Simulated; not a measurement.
# What HF and r²SCAN cost for C5H4F2OS

C5H4F2OS (SMILES COc1cc(F)sc1F) has 13 atoms, and is taken here as neutral and with spin multiplicity 1. A run at the r²SCAN-D4/def2-SVP level (150 basis functions) took 2.4 s, on 4 threads of an Arm Neoverse V1. Every run below took under ten seconds.

Neighbour distances include: C–S 1.73 Å, C–F 1.33 Å, C–O 1.35 to 1.41 Å, C–C 1.35 to 1.43 Å. Single points, run with an electronic-structure code. Each run used 4 threads of an Arm Neoverse V1.

| Method | Basis | Energy (hartree) | Wall time | Notes |
| --- | --- | --- | --- | --- |
| r²SCAN-D4 | def2-SVP (150 functions) | −865.24105 | 2.4 s | no search from other starts |
| HF | STO-3G (53 functions) | −852.41351 | 0.26 s |  |

No ratio is drawn from the two times, since the runs differ in settings.

The r²SCAN-D4/def2-SVP run was launched with `dft run input.yaml --threads 4 --pin off --max-ram 7830MiB --events-out events.jsonl --progress --plain --runs-dir runs`.

Each time is the wall time of a single run on a shared host, where other jobs can slow it. The program was a development build of December 2026, and later builds may differ in speed. Unless noted, its times include a search for a lower state from other starts. Results belong to these settings; their convergence is not shown here.
